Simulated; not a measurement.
# What BLYP and CCSD(T) cost for InBSiH4S

InBSiH4S has 8 atoms, and is taken here as neutral and with spin multiplicity 1. A run at the CCSD(T)/def2-TZVPP level (221 basis functions) took 2.7 min, on 2 threads of an Arm Neoverse V1.

Neighbour distances include: In–B 2.38 Å, Si–S 2.24 Å, B–S 1.98 Å, B–Si 1.93 Å. Single points, computed with an electronic-structure code. Settings: core potential. Each run used 2 threads of an Arm Neoverse V1.

| Method | Basis | Energy (hartree) | Correlation energy (hartree) | HOMO–LUMO gap (eV) | Dipole (D) | Wall time | Notes |
| --- | --- | --- | --- | --- | --- | --- | --- |
| BLYP-D4 | def2-TZVPP (221 functions) | −905.04811 | – | 1.60 | – | 4.1 s |  |
| revPBE-D4 | def2-TZVPP (221 functions) | −905.03588 | – | 1.74 | – | 3.7 s |  |
| B97M-V | def2-TZVPP (221 functions) | −904.93138 | – | 1.78 | – | 20 s |  |
| r²SCAN-D4 | def2-TZVPP (221 functions) | −905.09252 | – | 2.03 | 0.90 | 9.0 s | also forces |
| HSE06-D4 | def2-TZVPP (221 functions) | −904.78657 | – | 2.44 | – | 6.0 s |  |
| PBE0-D4 | def2-TZVPP (221 functions) | −904.80408 | – | 3.17 | – | 6.0 s |  |
| r²SCAN0-D4 | def2-TZVPP (221 functions) | −905.04810 | – | 3.37 | – | 10 s |  |
| B2PLYP | def2-TZVPP (221 functions) | −904.59750 | – | – | – | 11 s | 15 frozen orbitals |
| MP2 | def2-QZVPP (399 functions) | −903.62187 | −0.91361 | – | – | 34 s | 15 frozen orbitals |
| RPA@PBE | def2-TZVPP (221 functions) | −903.75970 | −1.13147 | – | – | 9.5 s | 15 frozen orbitals |
| CCSD(T) | def2-TZVPP (221 functions) | −903.44680 | −0.76060 | – | – | 2.7 min | 15 frozen orbitals |

On like hardware and at like settings, B2PLYP/def2-TZVPP took about 2.6 times as long as BLYP-D4/def2-TZVPP, RPA@PBE/def2-TZVPP about 2.3 times and CCSD(T)/def2-TZVPP about 40 times. No ratio to BLYP-D4/def2-TZVPP is drawn for r²SCAN-D4/def2-TZVPP or MP2/def2-QZVPP, since the runs differ in settings.

The CCSD(T)/def2-TZVPP run was launched with `dft run in.yaml --threads 2 --pin off --events-out ev --progress --plain --max-ram 4352MiB`.

Times are wall-clock times, each measured once on a host shared with other jobs, which makes it rough. The program was a development build of December 2026, and later builds may differ in speed. Unless noted, its times include a search for a lower state from other starts. Results belong to these settings; their convergence is not shown here.
